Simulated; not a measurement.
COSSn at 3 levels of theory: results, times and hardware

COSSn (SMILES O=[C]1[S]=[Sn]1) has 4 atoms, and is taken here as neutral and with spin multiplicity 3, which need not be its ground state. A run at the PBE0/def2-TZVPD level (179 basis functions) took 15 s, on 1 thread of an Arm Neoverse V1. Every run below took under a minute.

Neighbour distances: Sn–S 2.61 Å, Sn–C 2.34 Å, C–S 1.66 Å, C–O 1.18 Å. Single points, run with an electronic-structure code. Settings: unrestricted. Each one ran with 1 thread of an Arm Neoverse V1.

Method     Basis                    Energy (hartree)  Wall time  Notes
r²SCAN-D4  def2-SVP (72 functions)  −725.58676        3.9 s      no search from other starts; core potential
HF         STO-3G (46 functions)    −6467.64388       1.8 s

No cost ratio is given, since the runs differ in settings.

Another geometry was used too. Neighbour distances: Sn–S 2.48 Å, Sn–C 2.22 Å, C–S 1.83 Å, C–O 1.18 Å. Single point, run with an electronic-structure code. Settings: def2-TZVPD (179 functions); unrestricted; core potential. PBE0 took 15 s on 1 thread of an Arm Neoverse V1. Result: energy −725.59583 hartree.

The PBE0/def2-TZVPD run was launched with:
    dft run input.yaml --threads 1 --pin off --max-ram 2610MiB --events-out events.jsonl --progress --plain --runs-dir runs

Times are wall-clock times, each measured once on a shared host, where other jobs can slow it. The times of the program are those of a development build of December 2026. Unless noted, its times include a search for a lower state from other starts. The results hold for the settings shown, and need not be converged.
